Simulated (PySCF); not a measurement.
# What mPW1PW91 and PBE0 cost for C3H13NOSi3

C3H13NOSi3 (SMILES CN(C)C(=O)[SiH]([SiH3])[SiH3]) has 21 atoms, and is taken here as neutral and with spin multiplicity 1. An NMR calculation at the PBE0/pcSseg-1 level (222 basis functions) took 77 s in PySCF, on 1 thread of an Arm Neoverse N1. Every run below took under five minutes.

Neighbour distances include: Si–Si 2.34 to 2.35 Å, Si–C 1.94 Å, C–O 1.22 Å, C–N 1.36 to 1.44 Å. NMR calculations, computed with PySCF 2.14.0 (with in-house routines). Settings: pcSseg-1 (222 functions); density fitting. Each run used 1 thread of an Arm Neoverse N1.
- PBE0 (also field gradients): 77 s; mean C shielding 100.5 ppm, mean H shielding 27.87 ppm, HOMO–LUMO gap 6.60 eV
- mPW1PW91: 74 s; mean C shielding 99.5 ppm, mean H shielding 27.93 ppm, HOMO–LUMO gap 6.63 eV

No ratio is drawn from the two times, since the runs differ in settings.

Times are wall-clock times, each measured once on a host shared with other jobs, which makes it rough. The results hold for the settings shown, and need not be converged.
